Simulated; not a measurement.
# MgLa35O53: results and run times by method

The system is a supercell of composition MgLa35O53. A run at the HSE06 level (89 atoms, 1×1×1 k mesh) finished in 29 min, on 8 threads of an Intel Xeon at 2.5 GHz (Skylake/Cascade Lake), building on an earlier run.

Cell: 89 atoms, edges of 11.822, 11.822 and 12.376 Å, angles of 90°, 90° and 120°, 16.83 Å³ per atom. Single points with forces, computed with an electronic-structure code. Settings: spin-polarised; total moment held.
- PBE (plane waves to 420 eV with PAW (an earlier set); 2×2×2 shifted mesh; started from an earlier run; also populations, field gradients and analysis of states): 8.3 min on 8 threads of an Intel Xeon at 2.5 GHz (Skylake/Cascade Lake); gap 1.01 eV, largest force 0.043 eV/Å, net moment 1.00 μB
- r²SCAN (plane waves to 500 eV with PAW (an earlier set); 1×1×1 mesh): 2.8 min on 8 threads of an Intel Xeon at 2.5 GHz (Skylake/Cascade Lake); gap 1.27 eV, largest force 0.153 eV/Å, net moment 1.00 μB
- HSE06 (plane waves to 420 eV with PAW (an earlier set); 1×1×1 mesh; started from an earlier run; also populations, field gradients and analysis of states): 29 min on 8 threads of an Intel Xeon at 2.5 GHz (Skylake/Cascade Lake); gap 1.71 eV, largest force 0.261 eV/Å, net moment 1.00 μB
- HSE06 (plane waves to 420 eV with PAW (an earlier set); 1×1×1 mesh; started from an earlier run; also populations, field gradients and analysis of states): 1.7 min on one NVIDIA H100 GPU and 4 threads of an AMD EPYC 7R13 (Zen 3); gap 1.71 eV, largest force 0.261 eV/Å, net moment 1.00 μB

No ratio to PBE is drawn for r²SCAN, HSE06 (CPU) or HSE06 (GPU), since the runs differ in hardware or settings.

The HSE06 (CPU) run was launched with `dft run input.yaml --threads 8 --pin off --max-ram 19783MiB --backend cpu --events-out ev --progress --plain --runs-dir out`.

Each time is the wall time of a single run on a shared host, where other jobs can slow it. Other jobs may have used the GPU too. The program was a development build of December 2026, and later builds may differ in speed. With spin, its times can include a search for a lower state. Gaps lie between the cell's highest filled and lowest empty level on the k mesh. The results hold for the settings shown, and need not be converged.
